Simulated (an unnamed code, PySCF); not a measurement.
# HfHF3: results and run times by method

HfHF3 has 5 atoms, and is taken here as neutral and with spin multiplicity 1. A run at the CCSD(T)/def2-TZVPP level (163 basis functions) finished in 2.6 s in the unnamed code, on 8 threads of an AMD EPYC 9R45 (Zen 5).

Neighbour distances: Hf–F 1.89 Å, Hf–H 1.84 Å. The geometry need not be a minimum. Single points, computed with the unnamed code. Settings: core potential. Each run used 8 threads of an AMD EPYC 9R45 (Zen 5).

| Method | Basis | Energy (hartree) | Correlation energy (hartree) | HOMO–LUMO gap (eV) | Wall time | Notes |
| --- | --- | --- | --- | --- | --- | --- |
| LDA | def2-TZVPP (163 functions) | −346.51587 | – | – | 0.20 s |  |
| PBE-D4 | def2-TZVPP (163 functions) | −348.28129 | – | – | 0.25 s |  |
| B97M-V | def2-TZVPP (163 functions) | −348.44351 | – | – | 0.75 s |  |
| r²SCAN-D4 | def2-TZVPP (163 functions) | −348.44444 | – | – | 0.50 s |  |
| B3LYP-D4 | def2-TZVPP (163 functions) | −348.56684 | – | – | 0.35 s |  |
| PBE0-D4 | def2-TZVPP (163 functions) | −348.23993 | – | 7.96 | 0.35 s |  |
| ωB97M-V | def2-TZVPP (163 functions) | −348.38947 | – | – | 0.80 s |  |
| B2PLYP | def2-TZVPP (163 functions) | −348.28471 | – | – | 0.60 s | 3 frozen orbitals |
| MP2 | def2-QZVPP (282 functions) | −347.98482 | −1.19522 | – | 0.95 s | 3 frozen orbitals |
| RPA@PBE | def2-TZVPP (163 functions) | −348.29837 | −1.59958 | – | 0.60 s | 3 frozen orbitals |
| CCSD(T) | def2-TZVPP (163 functions) | −347.87967 | −1.10554 | – | 2.6 s | 3 frozen orbitals |

No ratio to PBE-D4/def2-TZVPP is drawn for the higher levels, because of different settings or a very short run.

Neighbour distances: Hf–F 1.89 Å, Hf–H 1.84 Å. Single points, run with PySCF 2.14.0. Settings: def2-TZVPP (163 functions); density fitting; core potential. Each run used 2 threads of an Intel Xeon Platinum 8259CL (Cascade Lake).

| Method | Energy (hartree) | Correlation energy (hartree) | HOMO–LUMO gap (eV) | Dipole (D) | Notes |
| --- | --- | --- | --- | --- | --- |
| PBE-D4 | −348.28134 | – | 5.64 | 0.09 |  |
| r²SCAN-D4 | −348.44451 | – | 6.22 | 0.09 |  |
| ωB97M-V | −348.38953 | – | 12.29 | 0.08 |  |
| B2PLYP | −348.28468 | – | – | – | 3 frozen orbitals |
| MP2 | −347.84643 | −1.07235 | – | – | 3 frozen orbitals |
| CCSD(T) | −347.87981 | −1.10573 | – | – | 3 frozen orbitals |

MP2 gives 97 % of the correlation energy of CCSD(T).

The CCSD(T)/def2-TZVPP (unnamed code) run was launched with `dft run in.yaml --threads 8 --pin off --events-out ev --progress --plain --max-ram 19148MiB`.

Each time is the wall time of a single run on a host shared with other jobs, which makes it rough. The times of the unnamed code are those of a development build of December 2026. Unless noted, its times include a search for a lower state from other starts. The results hold for the settings shown, and need not be converged.
